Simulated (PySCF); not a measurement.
# The cost of calculations on C3H5O

C3H5O (SMILES CC1=[O+]C1) has 9 atoms, and is taken here with a charge of +1 and with spin multiplicity 1. A run at the PBE0-D3(BJ)/def2-TZVP level (154 basis functions) finished in 5.6 s in PySCF, on 1 thread of an Arm Neoverse N1. Every run below took under a minute.

Neighbour distances: C–O 1.25 to 1.53 Å, C–C 1.43 to 1.44 Å, C–H 1.10 to 1.11 Å. Single points, run with PySCF 2.14.0 (with in-house routines). Settings: def2-TZVP (154 functions); density fitting. Each run used 1 thread of an Arm Neoverse N1.

| Method | Energy (hartree) | HOMO–LUMO gap (eV) | Wall time |
| --- | --- | --- | --- |
| LDA | −190.63771 | 5.35 | 11 s |
| TPSS-D3(BJ) | −192.31216 | 5.66 | 22 s |
| B97-2 | −192.20418 | 7.71 | 6.3 s |
| PBE0-D3(BJ) | −192.04737 | 8.06 | 5.6 s |

At the same numerical settings on the same kind of machine, PBE0-D3(BJ) took about 0.53 times as long as LDA. A ratio under one can come from fewer iterations or a quieter host. No ratio to LDA is drawn for TPSS-D3(BJ), since the runs differ in settings.

Times are wall-clock times, each measured once on a host shared with other jobs, which makes it rough. The results hold for the settings shown, and need not be converged.
